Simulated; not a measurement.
# C3H2F at 6 levels of theory: results, times and hardware

C3H2F has 6 atoms, and is taken here as neutral and with spin multiplicity 2. A run at the CCSD(T)/def2-TZVPP level (152 basis functions) finished in 85 s, on 2 threads of an Arm Neoverse V2. Every run below took under five minutes.

Neighbour distances: C–F 1.27 Å, C–C 1.21 to 1.37 Å, C–H 1.08 Å. Single points, computed with an electronic-structure code. Settings: def2-TZVPP (152 functions); unrestricted. Each one ran with 2 threads of an Arm Neoverse V2.

| Method | Energy (hartree) | Correlation energy (hartree) | Wall time | Notes |
| --- | --- | --- | --- | --- |
| PBE-D4 | −215.06275 | – | 1.8 s |  |
| r²SCAN-D4 | −215.19336 | – | 4.6 s |  |
| B3LYP-D4 | −215.31113 | – | 2.4 s |  |
| PBE0-D4 | −215.06592 | – | 2.4 s |  |
| ωB97M-V | −215.22746 | – | 8.0 s |  |
| CCSD(T) | −214.88773 | −0.72669 | 85 s | 4 frozen orbitals |

No ratio to PBE-D4 is drawn for the higher levels, because of different settings or searches for a lower state. ⟨S²⟩ of the unrestricted determinant reaches 0.90, against 0.75 for a pure spin state.

The CCSD(T) run was launched with `dft run in.yaml --threads 2 --pin off --events-out ev --progress --plain --max-ram 4352MiB`.

Times are wall-clock times, each measured once on a shared host, where other jobs can slow it. The program was a development build of December 2026, and later builds may differ in speed. Unless noted, its times include a search for a lower state from other starts. The results hold for the settings shown, and need not be converged.
